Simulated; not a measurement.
# How long does CCSD(T) take for TaNH2SClF?

TaNH2SClF (SMILES [NH2][Ta]([F])(=[S])[Cl]) has 7 atoms, and is taken here as neutral and with spin multiplicity 1. A run at the CCSD(T)/def2-TZVPP level (230 basis functions) needed 51 s, on 4 threads of an AMD EPYC 9R45 (Zen 5). Every run below took under a minute.

Neighbour distances include: Ta–Cl 2.30 Å, Ta–S 2.15 Å, Ta–F 1.87 Å, Ta–N 1.95 Å. Single points, computed with an electronic-structure code. Settings: core potential. Each one ran with 4 threads of an AMD EPYC 9R45 (Zen 5).

| Method | Basis | Energy (hartree) | Correlation energy (hartree) | HOMO–LUMO gap (eV) | Dipole (D) | Wall time | Notes |
| --- | --- | --- | --- | --- | --- | --- | --- |
| LDA | def2-TZVPP (230 functions) | −1067.53320 | – | 3.76 | – | 0.55 s |  |
| revPBE-D4 | def2-TZVPP (230 functions) | −1071.44335 | – | 3.83 | – | 0.80 s |  |
| B97M-V | def2-TZVPP (230 functions) | −1071.31086 | – | 4.30 | – | 2.7 s |  |
| r²SCAN-D4 | def2-TZVPP (230 functions) | −1071.48109 | – | 4.21 | 3.64 | 1.9 s | also forces |
| BHLYP-D4 | def2-TZVPP (230 functions) | −1071.37839 | – | 7.71 | – | 1.2 s |  |
| HSE06-D4 | def2-TZVPP (230 functions) | −1071.08996 | – | 5.00 | – | 1.4 s |  |
| PBE0-D4 | def2-TZVPP (230 functions) | −1071.11260 | – | 5.77 | – | 1.1 s |  |
| PBE-QIDH | def2-TZVPP (230 functions) | −1070.82966 | – | – | – | 2.1 s | 12 frozen orbitals |
| MP2 | def2-QZVPP (395 functions) | −1070.21238 | −1.36146 | – | – | 4.9 s | 12 frozen orbitals |
| RPA@PBE | def2-TZVPP (230 functions) | −1070.60356 | −1.86803 | – | – | 1.9 s | 12 frozen orbitals |
| CCSD(T) | def2-TZVPP (230 functions) | −1070.12069 | −1.30153 | – | – | 51 s | 12 frozen orbitals |

At the same numerical settings on the same kind of machine, PBE-QIDH/def2-TZVPP took about 0.78 times as long as B97M-V/def2-TZVPP, RPA@PBE/def2-TZVPP about 0.69 times and CCSD(T)/def2-TZVPP about 19 times. A ratio under one can come from fewer iterations or a quieter host. No ratio to B97M-V/def2-TZVPP is drawn for MP2/def2-QZVPP, since the runs differ in settings.

The CCSD(T)/def2-TZVPP run was launched with `dft run in.yaml --threads 4 --pin off --events-out ev --progress --plain --max-ram 10444MiB`.

Times are wall-clock times, each measured once on a shared host, where other jobs can slow it. The times of the program are those of a development build of December 2026. Unless noted, its times include a search for a lower state from other starts. The results hold for the settings shown, and need not be converged.
